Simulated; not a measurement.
# Timings for BSiPH5: HF and r²SCAN

BSiPH5 (SMILES [SiH]B[PH3+]) has 8 atoms, and is taken here with a charge of +1 and with spin multiplicity 3, which need not be its ground state. A run at the r²SCAN-D4/def2-SVP level (75 basis functions) needed 1.4 s, on 1 thread of an Intel Xeon 6975P-C (Granite Rapids). Every run below took under ten seconds.

Neighbour distances include: B–P 1.87 Å, B–Si 1.91 Å, P–H 1.38 Å, Si–H 1.47 Å. Single points, computed with an electronic-structure code. Settings: unrestricted. Hardware for each run: 1 thread of an Intel Xeon 6975P-C (Granite Rapids).

| Method | Basis | Energy (hartree) | Wall time | Notes |
| --- | --- | --- | --- | --- |
| r²SCAN-D4 | def2-SVP (75 functions) | −658.03308 | 1.4 s | no search from other starts |
| HF | STO-3G (28 functions) | −649.53951 | 0.12 s |  |

No ratio is drawn from the two times, since the runs differ in settings.

The r²SCAN-D4/def2-SVP run was launched with `dft run input.yaml --threads 1 --pin off --max-ram 2610MiB --events-out events.jsonl --progress --plain --runs-dir runs`.

Each time is the wall time of a single run on a shared host, where other jobs can slow it. The times of the program are those of a development build of December 2026. Unless noted, its times include a search for a lower state from other starts. Results belong to these settings; their convergence is not shown here.
